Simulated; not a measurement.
# Timings for SiPH2F2: HF and r²SCAN

SiPH2F2 (SMILES FP(F)[SiH2]) has 6 atoms, and is taken here as neutral and with spin multiplicity 2. A run at the r²SCAN-D4/def2-SVP level (74 basis functions) needed 6.3 s, on 1 thread of an AMD EPYC (Zen 3). Every run below took under ten seconds.

Neighbour distances: Si–P 2.27 Å, P–F 1.63 Å, Si–H 1.47 Å. Single points, run with an electronic-structure code. Settings: unrestricted. Each one ran with 1 thread of an AMD EPYC (Zen 3).

| Method | Basis | Energy (hartree) | Wall time | Notes |
| --- | --- | --- | --- | --- |
| r²SCAN-D4 | def2-SVP (74 functions) | −831.22504 | 6.3 s | no search from other starts |
| HF | STO-3G (30 functions) | −819.70229 | 0.70 s |  |

No ratio is drawn from the two times, since the runs differ in settings.

The r²SCAN-D4/def2-SVP run was launched with `dft run input.yaml --threads 1 --pin off --max-ram 2610MiB --events-out events.jsonl --progress --plain --runs-dir runs`.

Each time is the wall time of a single run on a shared host, where other jobs can slow it. The times of the program are those of a development build of December 2026. Unless noted, its times include a search for a lower state from other starts. Results belong to these settings; their convergence is not shown here.
